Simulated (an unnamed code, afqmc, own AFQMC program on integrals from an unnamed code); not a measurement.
# Timings for NH4O: PBE and more

NH4O has 6 atoms, and is taken here as neutral and with spin multiplicity 2.

Neighbour distances: O–H 0.97 to 0.99 Å, N–H 1.01 Å. No bond of normal length joins NH2 and H2O, which come within 1.33 Å. The geometry need not be a minimum. Single points, run with the unnamed code.

| Method | Basis | Energy (hartree) | Correlation energy (hartree) | Dipole (D) | Wall time | Hardware | Notes |
| --- | --- | --- | --- | --- | --- | --- | --- |
| PBE | cc-pVDZ (48 functions) | −132.13496 | – | – | 0.97 s | 1 thread, AMD EPYC 7R13 (Zen 3) | unrestricted |
| r²SCAN | cc-pVDZ (48 functions) | −132.22187 | – | 2.49 | 2.0 s | 1 thread, AMD EPYC 7R13 (Zen 3) | unrestricted; also forces |
| HF | cc-pVDZ (48 functions) | −131.56198 | – | – | 0.27 s | 1 thread, AMD EPYC 7R13 (Zen 3) | unrestricted |
| B3LYP | cc-pVDZ (48 functions) | −132.28897 | – | – | 1.2 s | 1 thread, AMD EPYC 7R13 (Zen 3) | unrestricted |
| HSE06 | cc-pVDZ (48 functions) | −132.13524 | – | – | 1.3 s | 1 thread, AMD EPYC 7R13 (Zen 3) | unrestricted |
| PBE0 | cc-pVDZ (48 functions) | −132.14136 | – | 2.63 | 1.3 s | 1 thread, AMD EPYC 7R13 (Zen 3) | unrestricted; also forces |
| B2PLYP | cc-pVDZ (48 functions) | −132.15886 | – | – | 1.1 s | 1 thread, AMD EPYC 7R13 (Zen 3) | 2 frozen orbitals; unrestricted |
| RPA@PBE | cc-pVDZ (48 functions) | −132.12341 | −0.59227 | – | 1.7 s | 1 thread, AMD EPYC 7R13 (Zen 3) | 2 frozen orbitals; unrestricted |
| SC-NEVPT2(3,3) | cc-pVDZ (48 functions) | −131.91989 | – | – | 1.0 s | 1 thread, AMD EPYC 7R13 (Zen 3) | frozen core; restricted open-shell |
| CCSD(T) | cc-pVDZ (48 functions) | −131.95425 | −0.39227 | – | 8.0 s | 1 thread, AMD EPYC 7R13 (Zen 3) | 2 frozen orbitals; unrestricted; also forces |
| CCSD(T) | def2-QZVPP (234 functions) | −132.15400 | −0.52943 | – | 9.5 s | 1 × NVIDIA H100 + 1 thread, AMD EPYC 7R13 (Zen 3) | 2 frozen orbitals; unrestricted |
| CCSDT(Q) | cc-pVDZ (48 functions) | −131.95566 | −0.39369 | – | 17 s | 1 × NVIDIA H100 + 2 threads, AMD EPYC 7R13 (Zen 3) | 2 frozen orbitals; unrestricted |

No ratio to PBE/cc-pVDZ is drawn for the higher levels, because of different hardware or settings or searches for a lower state. CCSDT(Q)/cc-pVDZ lies 1.41 millihartree below CCSD(T)/cc-pVDZ.

The geometry is the same as above. Single point, computed with afqmc (an in-house AFQMC program). Settings: cc-pVTZ (116 functions); unrestricted; 15 correlated electrons; integrals made beforehand; AFQMC/CISD (phaseless, with the CISD trial state; statistical error 0.16 millihartree). Result: energy −132.10798 hartree.

The AFQMC/CISD/cc-pVTZ run was launched with `afqmc ham --method phaseless --trial cisd --walkers 600 --populations 10 --least-time 60 --time-step 0.005 --steps-per-block 50 --equilibration-blocks 28 --max-blocks 4000 --target-error 0.00023 --factor-cut 1e-05 --start spin_pure --seed 8441 --release-times 0.24,0.51,0.99,1.5 --release-step 0.03 --release-every 4 --taylor-order 6`.

Times are wall-clock times, each measured once on a shared host, where other jobs can slow it. Other jobs may have used the GPU too. The times of the unnamed code are those of a development build of December 2026. Unless noted, its times include a search for a lower state from other starts. The results hold for the settings shown, and need not be converged.
